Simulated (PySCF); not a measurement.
# What B3LYP and PBE0 cost for C4H10P

C4H10P (SMILES CC1[PH2+]C1C) has 15 atoms, and is taken here with a charge of +1 and with spin multiplicity 1. An NMR calculation at the PBE0/pcSseg-1 level (142 basis functions) needed 18 s in PySCF, on 1 thread of an Intel Xeon Platinum 8259CL (Cascade Lake). Every run below took under a minute.

Neighbour distances: C–P 1.97 to 2.22 Å, C–C 1.42 to 1.50 Å, P–H 1.39 Å, C–H 1.09 to 1.10 Å. NMR calculations, computed with PySCF 2.14.0 (with in-house routines). Settings: density fitting. Each run used 1 thread of an Intel Xeon Platinum 8259CL (Cascade Lake).

| Method | Basis | Mean C shielding (ppm) | Mean H shielding (ppm) | HOMO–LUMO gap (eV) | Wall time |
| --- | --- | --- | --- | --- | --- |
| B3LYP | MINI (39 functions) | 160.3 | 27.39 | 5.54 | 4.2 s |
| PBE0 | pcSseg-1 (142 functions) | 120.3 | 28.42 | 6.26 | 18 s |

No cost ratio is given, since the runs differ in settings.

Each time is the wall time of a single run on a shared host, where other jobs can slow it. Results belong to these settings; their convergence is not shown here.
